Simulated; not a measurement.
# Timings for C3H9CeO3: PBE, PBE0 and more

C3H9CeO3 has 16 atoms, and is taken here with a charge of +1 and with spin multiplicity 3, which need not be its ground state. A run at the PBE0-D4/def2-TZVP level (333 basis functions) finished in 93 s, on 4 threads of an Intel Xeon Platinum 8375C (Ice Lake). Every run below took under ten minutes.

Neighbour distances: Ce–O 2.11 to 2.12 Å, Ce–C 3.49 Å, C–O 1.39 Å, C–H 1.12 Å. Single points, run with an electronic-structure code. Settings: def2-TZVP (333 functions); unrestricted; no search from other starts; core potential. Hardware for each run: 4 threads of an Intel Xeon Platinum 8375C (Ice Lake).
- PBE-D4 (started from an earlier run): 29 s; energy −820.03666 hartree
- PBE0-D4: 93 s; energy −820.00688 hartree
- ωB97M-V (started from an earlier run): 6.1 min; energy −820.22846 hartree

No ratio to PBE-D4 is drawn for PBE0-D4 or ωB97M-V, because of different settings or a start from an earlier run.

The PBE0-D4 run was launched with `dft run in.yaml --threads 4 --pin off --events-out ev --progress --plain --max-ram 6963MiB`.

Times are wall-clock times, each measured once on a shared host, where other jobs can slow it. The times of the program are those of a development build of December 2026. Results belong to these settings; their convergence is not shown here.
